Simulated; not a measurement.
# Timings for C8H19BO2: PBE, MP2 and more

C8H19BO2 (SMILES CCCCCCCCB(O)O) has 30 atoms, and is taken here as neutral and with spin multiplicity 1. A run at the MP2/def2-SVP level (249 basis functions) finished in 7.5 s, on 4 threads of an Arm Neoverse V1, building on an earlier run.

Neighbour distances include: B–O 1.37 Å, C–C 1.52 to 1.53 Å, B–C 1.57 Å, O–H 0.96 Å. Single points, run with an electronic-structure code. Settings: no search from other starts. Each one ran with 4 threads of an Arm Neoverse V1.

| Method | Basis | Energy (hartree) | Correlation energy (hartree) | HOMO–LUMO gap (eV) | Dipole (D) | Wall time | Notes |
| --- | --- | --- | --- | --- | --- | --- | --- |
| PBE-D4 | def2-TZVP (455 functions) | −491.26833 | – | 6.39 | 2.36 | 12 s | started from an earlier run; also forces |
| revPBE-D4 | def2-TZVP (455 functions) | −491.81071 | – | 6.43 | – | 10 s | started from an earlier run |
| r²SCAN-D4 | def2-TZVP (455 functions) | −491.61695 | – | 7.40 | – | 19 s | started from an earlier run |
| HF | 6-31G (137 functions) | −488.33389 | – | 16.33 | – | 1.7 s |  |
| B3LYP-D4 | 6-31G (137 functions) | −491.61598 | – | 8.77 | – | 3.9 s |  |
| PBE0-D4 | def2-TZVP (455 functions) | −491.33592 | – | 8.60 | – | 20 s | started from an earlier run |
| B2GP-PLYP | def2-mTZVPP (314 functions) | −491.25490 | – | – | – | 21 s | 11 frozen orbitals |
| MP2 | def2-SVP (249 functions) | −489.79695 | −1.60522 | – | – | 7.5 s | 11 frozen orbitals; started from an earlier run |

With matching settings and hardware, B3LYP-D4/6-31G took about 2.4 times as long as HF/6-31G. No ratio to HF/6-31G is drawn for PBE0-D4/def2-TZVP, B2GP-PLYP/def2-mTZVPP or MP2/def2-SVP, since the runs differ in settings.

The MP2/def2-SVP run was launched with `dft run in.yaml --threads 4 --pin off --events-out ev --progress --plain --max-ram 6963MiB`.

Each time is the wall time of a single run on a host shared with other jobs, which makes it rough. The times of the program are those of a development build of December 2026. Results belong to these settings; their convergence is not shown here.
